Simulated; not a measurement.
# Timings for Al2H2F2: PBE and PBE0

Al2H2F2 has 6 atoms, and is taken here as neutral and with spin multiplicity 1. A geometry optimisation at the PBE0-D4/def2-TZVP level (148 basis functions) finished in 39 s, on 2 threads of an Arm Neoverse V2.

Neighbour distances at the start: Al–Al 2.65 Å, Al–F 1.79 to 2.09 Å, Al–H 1.87 Å, F–H 1.01 Å. Geometry optimisation, computed with an electronic-structure code. Settings: def2-TZVP (148 functions). PBE0-D4 took 39 s on 2 threads of an Arm Neoverse V2. Result: energy −685.46474 hartree, dipole 0.43 D.

Neighbour distances at the start: Al–Al 2.58 Å, Al–F 1.65 Å, Al–H 1.59 Å, F–H 0.91 Å. Geometry optimisation, run with an electronic-structure code. Settings: def2-SVP (74 functions). PBE-D4 took 21 s on 2 threads of an Arm Neoverse V2. Result: energy −684.99676 hartree, dipole 1.06 D.

The PBE0-D4/def2-TZVP run was launched with `dft run in.yaml --threads 2 --pin off --events-out ev --progress --plain --max-ram 4352MiB`.

Times are wall-clock times, each measured once on a shared host, where other jobs can slow it. The times of the program are those of a development build of December 2026. Unless noted, its times include a search for a lower state from other starts. Results belong to these settings; their convergence is not shown here.
